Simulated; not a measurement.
# CH9BN2 at 12 levels of theory: results, times and hardware

CH9BN2 has 13 atoms, and is taken here as neutral and with spin multiplicity 1. A run at the CCSD(T)/def2-TZVPP level (250 basis functions) finished in 1.9 min, on 4 threads of an Arm Neoverse V1. Every run below took under five minutes.

Neighbour distances include: C–N 1.45 Å, B–N 1.59 to 1.60 Å, N–H 1.01 Å, C–H 1.09 to 1.10 Å. No bond of normal length joins CH8BN2 and H, which come within 1.28 Å. The geometry comes from a search for a transition state. Single points, computed with an electronic-structure code. Hardware for each run: 4 threads of an Arm Neoverse V1.

| Method | Basis | Energy (hartree) | Correlation energy (hartree) | HOMO–LUMO gap (eV) | Wall time | Notes |
| --- | --- | --- | --- | --- | --- | --- |
| LDA | def2-TZVPP (250 functions) | −176.34861 | – | – | 1.1 s |  |
| PBE-D4 | def2-TZVPP (250 functions) | −177.71433 | – | – | 1.6 s |  |
| B97M-V | def2-TZVPP (250 functions) | −177.93326 | – | – | 7.5 s |  |
| r²SCAN-D4 | def2-TZVPP (250 functions) | −177.84065 | – | – | 3.5 s |  |
| HF | STO-3G (29 functions) | −174.48824 | – | – | 0.10 s |  |
| B3LYP-D4 | def2-TZVPP (250 functions) | −177.97358 | – | – | 2.0 s |  |
| PBE0-D4 | def2-TZVPP (250 functions) | −177.73646 | – | 8.16 | 2.1 s |  |
| ωB97M-V | def2-TZVPP (250 functions) | −177.84795 | – | – | 7.0 s |  |
| PBE-QIDH | def2-TZVPP (250 functions) | −177.70681 | – | – | 4.5 s | 4 frozen orbitals |
| MP2 | def2-QZVPP (498 functions) | −177.56026 | −0.81466 | – | 22 s | 4 frozen orbitals |
| RPA@PBE | def2-TZVPP (250 functions) | −177.96740 | −1.27100 | – | 4.5 s | 4 frozen orbitals |
| CCSD(T) | def2-TZVPP (250 functions) | −177.57262 | −0.83562 | – | 1.9 min | 4 frozen orbitals |

With matching settings and hardware, PBE-QIDH/def2-TZVPP took about 2.7 times as long as PBE-D4/def2-TZVPP, RPA@PBE/def2-TZVPP about 2.7 times and CCSD(T)/def2-TZVPP about 70 times. No ratio to PBE-D4/def2-TZVPP is drawn for MP2/def2-QZVPP, since the runs differ in settings.

The CCSD(T)/def2-TZVPP run was launched with `dft run in.yaml --threads 4 --pin off --events-out ev --progress --plain --max-ram 9574MiB`.

Each time is the wall time of a single run on a host shared with other jobs, which makes it rough. The program was a development build of December 2026, and later builds may differ in speed. Unless noted, its times include a search for a lower state from other starts. The results hold for the settings shown, and need not be converged.
